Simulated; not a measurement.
# C7H12 at 8 levels of theory: results, times and hardware

C7H12 has 19 atoms, and is taken here with a charge of +1 and with spin multiplicity 2. A run at the CCSD(T)/def2-TZVPP level (385 basis functions) finished in 5.9 min, on one NVIDIA H100 GPU and 2 threads of an AMD EPYC 7R13 (Zen 3). Every run below took under ten minutes.

Neighbour distances: C–C 1.20 to 1.53 Å, C–H 1.06 to 1.10 Å. Single points, computed with an electronic-structure code. Settings: unrestricted. Hardware for each run: one NVIDIA H100 GPU and 2 threads of an AMD EPYC 7R13 (Zen 3).

| Method | Basis | Energy (hartree) | Correlation energy (hartree) | Wall time | Notes |
| --- | --- | --- | --- | --- | --- |
| PBE-D4 | def2-TZVPP (385 functions) | −273.28486 | – | 26 s |  |
| r²SCAN-D4 | def2-TZVPP (385 functions) | −273.48452 | – | 23 s |  |
| B3LYP-D4 | def2-TZVPP (385 functions) | −273.68196 | – | 26 s |  |
| PBE0-D4 | def2-TZVPP (385 functions) | −273.31403 | – | 16 s |  |
| ωB97M-V | def2-TZVPP (385 functions) | −273.49278 | – | 50 s |  |
| B2PLYP | def2-TZVPP (385 functions) | −273.37766 | – | 26 s | 7 frozen orbitals |
| MP2 | def2-QZVPP (759 functions) | −272.98093 | −1.18513 | 86 s | 7 frozen orbitals |
| CCSD(T) | def2-TZVPP (385 functions) | −273.02302 | −1.23975 | 5.9 min | 7 frozen orbitals |

No ratio to PBE-D4/def2-TZVPP is drawn for the higher levels, because of different settings or searches for a lower state.

The CCSD(T)/def2-TZVPP run was launched with `dft run in.yaml --threads 2 --pin off --events-out ev --progress --plain --max-ram 32768MiB --backend cuda --devices 0, --max-vram 18GiB`.

Each time is the wall time of a single run on a shared host, where other jobs can slow it. Other jobs may have used the GPU too. The times of the program are those of a development build of December 2026. Unless noted, its times include a search for a lower state from other starts. Results belong to these settings; their convergence is not shown here.
